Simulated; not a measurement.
# How long does B2PLYP take for CH4FNO2?

CH4FNO2 has 9 atoms, and is taken here with a charge of +1 and with spin multiplicity 2. A run at the B2PLYP/cc-pVTZ-DK level (206 basis functions) took 29 s, on 2 threads of an AMD EPYC 7B13 (Zen 3).

Neighbour distances include: C–F 1.38 Å, C–O 1.37 Å, C–N 1.42 Å, O–H 0.96 Å. Single points with forces, run with an electronic-structure code. Settings: cc-pVTZ-DK (206 functions). Each one ran with 2 threads of an AMD EPYC 7B13 (Zen 3).

| Method | Energy (hartree) | Wall time | Notes |
| --- | --- | --- | --- |
| HSE06 | −345.17589 | 17 s | restricted open-shell |
| B2PLYP | −345.32134 | 29 s | 5 frozen orbitals; unrestricted |

No cost ratio is given, since the runs differ in settings.

The B2PLYP run was launched with `dft run in.yaml --threads 2 --pin off --events-out ev --progress --plain --max-ram 4352MiB`.

Times are wall-clock times, each measured once on a shared host, where other jobs can slow it. The times of the program are those of a development build of December 2026. Unless noted, its times include a search for a lower state from other starts. Results belong to these settings; their convergence is not shown here.
